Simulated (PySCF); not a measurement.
# C6H9N3 at 2 levels of theory: results, times and hardware

C6H9N3 (SMILES Nc1ccc(N)c(N)c1) has 18 atoms, and is taken here as neutral and with spin multiplicity 1. An NMR calculation at the PBE0/pcSseg-1 level (198 basis functions) needed 26 s in PySCF, on 1 thread of an AMD EPYC 7B13 (Zen 3). Every run below took under a minute.

Neighbour distances: C–N 1.39 to 1.41 Å, C–C 1.38 to 1.40 Å, N–H 1.01 Å, C–H 1.08 Å. NMR calculations, run with PySCF 2.14.0 (with in-house routines). Settings: pcSseg-1 (198 functions); density fitting. Each run used 1 thread of an AMD EPYC 7B13 (Zen 3).
- PBE0 (continuum solvent, tetrahydrofuran): 26 s; mean C shielding 62.0 ppm, mean H shielding 27.39 ppm, HOMO–LUMO gap 5.31 eV
- ωB97X-D (continuum solvent, water; also field gradients and fields on a grid): 43 s; mean C shielding 60.3 ppm, mean H shielding 27.40 ppm, HOMO–LUMO gap 8.73 eV

No ratio is drawn from the two times, since the runs differ in settings.

Times are wall-clock times, each measured once on a shared host, where other jobs can slow it. Results belong to these settings; their convergence is not shown here.
